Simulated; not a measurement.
# How long does CCSD(T) take for InAlNH3F?

InAlNH3F (SMILES [F][AlH-]1[NH2+][In]1) has 7 atoms, and is taken here as neutral and with spin multiplicity 2. A run at the CCSD(T)/def2-SVP level (87 basis functions) finished in 22 s, on 2 threads of an Arm Neoverse V2. Every run below took under a minute.

Neighbour distances include: In–Al 2.92 Å, In–N 2.53 Å, Al–F 1.68 Å, Al–N 1.87 Å. Single points, run with an electronic-structure code. Settings: unrestricted; core potential. Hardware for each run: 2 threads of an Arm Neoverse V2.
- PBE0 (def2-TZVPD, 203 functions; also forces): 16 s; energy −588.88459 hartree, dipole 3.60 D
- MP2 (def2-TZVPP, 196 functions; 11 frozen orbitals): 11 s; energy −587.78026 hartree, correlation energy −0.81315 hartree
- CCSD(T) (def2-SVP, 87 functions; 11 frozen orbitals): 22 s; energy −587.21212 hartree, correlation energy −0.53323 hartree

No ratio to PBE0/def2-TZVPD is drawn for MP2/def2-TZVPP or CCSD(T)/def2-SVP, since the runs differ in settings.

Another geometry was used too. Neighbour distances include: In–Al 3.06 Å, In–N 2.50 Å, Al–F 1.76 Å, Al–N 1.94 Å. Single point, computed with an electronic-structure code. Settings: def2-SVP (87 functions); unrestricted; no search from other starts; core potential. r²SCAN-D4 took 3.6 s on 2 threads of an Arm Neoverse V2. Result: energy −588.83778 hartree.

The CCSD(T)/def2-SVP run was launched with `dft run input.yaml --threads 2 --pin off --max-ram 4350MiB --events-out events.jsonl --progress --plain --runs-dir runs`.

Each time is the wall time of a single run on a host shared with other jobs, which makes it rough. The program was a development build of December 2026, and later builds may differ in speed. Unless noted, its times include a search for a lower state from other starts. Results belong to these settings; their convergence is not shown here.
